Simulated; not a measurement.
# C4H4Be at 2 levels of theory: results, times and hardware

C4H4Be (SMILES [BeH][C]1=CC1=C) has 9 atoms, and is taken here as neutral and with spin multiplicity 1. A run at the r²SCAN-D4/def2-SVP level (85 basis functions) needed 2.5 s, on 1 thread of an Arm Neoverse V1.

Neighbour distances: C–C 1.31 to 1.49 Å, Be–C 1.67 Å, C–H 1.07 to 1.08 Å, Be–H 1.27 Å. Single points, computed with an electronic-structure code. Hardware for each run: 1 thread of an Arm Neoverse V1.
- r²SCAN-D4 (def2-SVP, 85 functions; no search from other starts): 2.5 s; energy −169.21081 hartree
- HF (STO-3G, 29 functions): 0.16 s; energy −166.21276 hartree

No ratio is drawn from the two times, since the runs differ in settings.

The r²SCAN-D4/def2-SVP run was launched with `dft run input.yaml --threads 1 --pin off --max-ram 2610MiB --events-out events.jsonl --progress --plain --runs-dir runs`.

Each time is the wall time of a single run on a shared host, where other jobs can slow it. The times of the program are those of a development build of December 2026. Unless noted, its times include a search for a lower state from other starts. Results belong to these settings; their convergence is not shown here.
